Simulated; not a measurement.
# Ga47SiO72 at 2 levels of theory: results, times and hardware

The system is a supercell of composition Ga47SiO72 with a charge of +2 per cell. A run at the HSE06 level (120 atoms, 1×1×1 shifted k mesh) needed 2.2 min, on one NVIDIA GB200 GPU and 8 threads of an Arm Neoverse V2. Every run below took under five minutes.

Cell: 120 atoms, edges of 12.277, 9.142 and 11.621 Å, angles of 90°, 103.7° and 90°, 10.56 Å³ per atom. Single points with forces, populations and analysis of states, computed with an electronic-structure code. Settings: a 1×1×1 shifted k mesh; spin-polarised; symmetry off. Each one ran with one NVIDIA GB200 GPU and 8 threads of an Arm Neoverse V2.

| Method | Basis | Gap (eV) | Largest force (eV/Å) | Net moment (μB) | Wall time |
| --- | --- | --- | --- | --- | --- |
| r²SCAN | PAW, 500 eV | 0.05 | 0.130 | 0.99 | 10 s |
| HSE06 | PAW, 420 eV | 0.20 | 0.192 | 1.00 | 2.2 min |

No ratio is drawn from the two times, since the runs differ in settings. At one k point in this cell, the results of HSE06 may be off.

The HSE06 run was launched with `dft run in.yaml --threads 8 --pin off --max-ram 118750MiB --runs-dir r --events-out ev --progress --plain --backend cuda --devices 0, --max-vram 170GiB`.

Each time is the wall time of a single run on a host shared with other jobs, which makes it rough. Other jobs may have used the GPU too. The times of the program are those of a development build of December 2026. With spin, its times can include a search for a lower state. Gaps lie between the cell's highest filled and lowest empty level on the k mesh. Results belong to these settings; their convergence is not shown here.
